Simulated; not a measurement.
# CH5AlSn at 2 levels of theory: results, times and hardware

CH5AlSn (SMILES [AlH2][CH2][SnH]) has 8 atoms, and is taken here as neutral and with spin multiplicity 1. A run at the r²SCAN-D4/def2-SVP level (83 basis functions) took 2.9 s, on 1 thread of an Arm Neoverse V2.

Neighbour distances include: Sn–C 2.26 Å, Al–C 1.99 Å, Sn–H 1.83 Å, Al–H 1.55 Å. Single points, computed with an electronic-structure code. Hardware for each run: 1 thread of an Arm Neoverse V2.

| Method | Basis | Energy (hartree) | HOMO–LUMO gap (eV) | Wall time | Notes |
| --- | --- | --- | --- | --- | --- |
| r²SCAN-D4 | def2-SVP (83 functions) | −497.70219 | 2.34 | 2.9 s | no search from other starts; core potential |
| HF | STO-3G (46 functions) | −6242.55361 | – | 0.60 s |  |

No ratio is drawn from the two times, since the runs differ in settings.

The r²SCAN-D4/def2-SVP run was launched with `dft run input.yaml --threads 1 --pin off --max-ram 2610MiB --events-out events.jsonl --progress --plain --runs-dir runs`.

Times are wall-clock times, each measured once on a shared host, where other jobs can slow it. The program was a development build of December 2026, and later builds may differ in speed. Unless noted, its times include a search for a lower state from other starts. The results hold for the settings shown, and need not be converged.
